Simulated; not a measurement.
# The cost of calculations on C5H5LiN

C5H5LiN has 12 atoms, and is taken here with a charge of +1 and with spin multiplicity 1. A geometry optimisation at the PBE0-D4/def2-SVPD level (172 basis functions) needed 71 s, on 1 thread of an Arm Neoverse V2.

Neighbour distances at the start: C–N 1.36 Å, C–C 1.40 Å, Li–N 1.92 Å, C–H 1.10 Å. Geometry optimisations, run with an electronic-structure code. Settings: def2-SVPD (172 functions). Each run used 1 thread of an Arm Neoverse V2.

| Method | Energy (hartree) | Wall time |
| --- | --- | --- |
| PBE-D4 | −255.14204 | 34 s |
| PBE0-D4 | −255.16408 | 71 s |

No cost ratio is given, because of possibly different numbers of steps.

The PBE0-D4 run was launched with `dft run input.yaml --threads 1 --pin off --max-ram 2560MiB --backend cpu --events-out ev --progress --plain --runs-dir out`.

Times are wall-clock times, each measured once on a host shared with other jobs, which makes it rough. The times of the program are those of a development build of December 2026. Unless noted, its times include a search for a lower state from other starts. The results hold for the settings shown, and need not be converged.
